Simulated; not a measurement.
# C9H28Si13 at 8 levels of theory: results, times and hardware

C9H28Si13 has 50 atoms, and is taken here as neutral and with spin multiplicity 1. A run at the RPA@PBE/def2-SVP level (500 basis functions) finished in 19 s, on one NVIDIA H100 GPU and 2 threads of an AMD EPYC 7R13 (Zen 3), building on an earlier run. Every run below took under a minute.

Neighbour distances: Si–C 1.90 to 1.91 Å, Si–H 1.51 Å, C–H 1.11 Å. Single points, computed with an electronic-structure code. Settings: no search from other starts. Each one ran with one NVIDIA H100 GPU and 2 threads of an AMD EPYC 7R13 (Zen 3).

| Method | Basis | Energy (hartree) | Correlation energy (hartree) | HOMO–LUMO gap (eV) | Dipole (D) | Wall time | Notes |
| --- | --- | --- | --- | --- | --- | --- | --- |
| PBE-D4 | def2-TZVP (928 functions) | −4121.44754 | – | 4.76 | 1.46 | 12 s | density fitting; started from an earlier run; also forces |
| r²SCAN-D4 | def2-TZVP (928 functions) | −4123.29472 | – | 5.26 | – | 12 s | density fitting; started from an earlier run |
| HF | 6-31G (306 functions) | −4112.58963 | – | 12.75 | – | 7.5 s |  |
| B3LYP-D4 | def2-TZVP (928 functions) | −4124.19774 | – | 6.44 | – | 12 s | density fitting; started from an earlier run |
| r²SCAN0-D4 | def2-TZVP (928 functions) | −4123.23843 | – | 6.96 | – | 13 s | density fitting; started from an earlier run |
| r²SCANh-D4 | def2-TZVP (928 functions) | −4123.27064 | – | 5.94 | – | 11 s | density fitting; started from an earlier run |
| MP2 | def2-SVP (500 functions) | −4114.58822 | −2.50574 | – | – | 14 s | 74 frozen orbitals; started from an earlier run |
| RPA@PBE | def2-SVP (500 functions) | −4116.16138 | −4.30470 | – | – | 19 s | 74 frozen orbitals; started from an earlier run |

No ratio to PBE-D4/def2-TZVP is drawn for the higher levels, since the runs differ in settings.

The RPA@PBE/def2-SVP run was launched with `dft run in.yaml --threads 2 --pin off --events-out ev --progress --plain --max-ram 32768MiB --backend cuda --devices 0, --max-vram 18GiB`.

Each time is the wall time of a single run on a host shared with other jobs, which makes it rough. Other jobs may have used the GPU too. The times of the program are those of a development build of December 2026. Results belong to these settings; their convergence is not shown here.
